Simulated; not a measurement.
# How long does CCSD(T) take for ScNH4O2?

ScNH4O2 has 8 atoms, and is taken here as neutral and with spin multiplicity 1. A run at the CCSD(T)/def2-SVP level (93 basis functions) needed 8.1 s, on 2 threads of an Arm Neoverse V1.

Neighbour distances include: Sc–O 1.98 to 2.25 Å, Sc–N 1.75 Å, Sc–H 2.24 Å, O–H 0.96 to 1.00 Å. Single points, computed with an electronic-structure code. Each one ran with 2 threads of an Arm Neoverse V1.
- MP2 (def2-TZVPP, 213 functions; 8 frozen orbitals): 4.8 s; energy −967.45494 hartree, correlation energy −1.04054 hartree
- CCSD(T) (def2-SVP, 93 functions; 8 frozen orbitals): 8.1 s; energy −966.89850 hartree, correlation energy −0.84741 hartree

No cost ratio is given, since the runs differ in settings.

Another geometry was used too. Neighbour distances include: Sc–O 1.90 to 2.17 Å, Sc–N 1.82 Å, Sc–H 2.11 Å, O–H 0.96 to 1.03 Å. Single point, computed with an electronic-structure code. Settings: def2-SVP (93 functions); no search from other starts. r²SCAN-D4 took 2.1 s on 2 threads of an Arm Neoverse V1. Result: energy −967.97640 hartree, HOMO–LUMO gap 2.43 eV.

The CCSD(T)/def2-SVP run was launched with `dft run input.yaml --threads 2 --pin off --max-ram 5220MiB --events-out events.jsonl --progress --plain --runs-dir runs`.

Each time is the wall time of a single run on a host shared with other jobs, which makes it rough. The times of the program are those of a development build of December 2026. Unless noted, its times include a search for a lower state from other starts. Results belong to these settings; their convergence is not shown here.
